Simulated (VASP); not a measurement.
# How long does HSE06 take for LaHg3B2?

The system is a crystal of composition LaHg3B2. A run at the HSE06 level (6 atoms, 2×2×3 k mesh) needed 16 min in VASP, with 1 MPI rank on an AMD EPYC (Zen 5).

Cell: 6 atoms, space group P6/mmm, edges of 6.034, 6.034 and 3.580 Å, angles of 90°, 90° and 60°, 18.81 Å³ per atom. Single points with forces and stress, run with VASP 6.6.1. Settings: no spin polarisation.

| Method | Basis | k mesh | Gap (eV) | Pressure (GPa) | Wall time | Hardware |
| --- | --- | --- | --- | --- | --- | --- |
| PBE | PAW (B, Hg, La), 500 eV | 4×4×5 | none | 1.6 | 79 s | 1 MPI rank, Intel Xeon Platinum 8375C (Ice Lake) |
| HSE06 | PAW (B, Hg, La), 420 eV | 2×2×3 | none | −0.9 | 16 min | 1 MPI rank, AMD EPYC (Zen 5) |

No cost ratio is given, since the runs differ in hardware and settings. The time of HSE06 includes a first step with PBE, which took 16 s.

Each step of the HSE06 run was launched with `mpirun -np 1 vasp_std > vasp.out`.

Each time is the wall time of a single run on a host shared with other jobs, which makes it rough. The 2×2×3 mesh is coarse, and a denser one would cost more. Results belong to these settings; their convergence is not shown here.
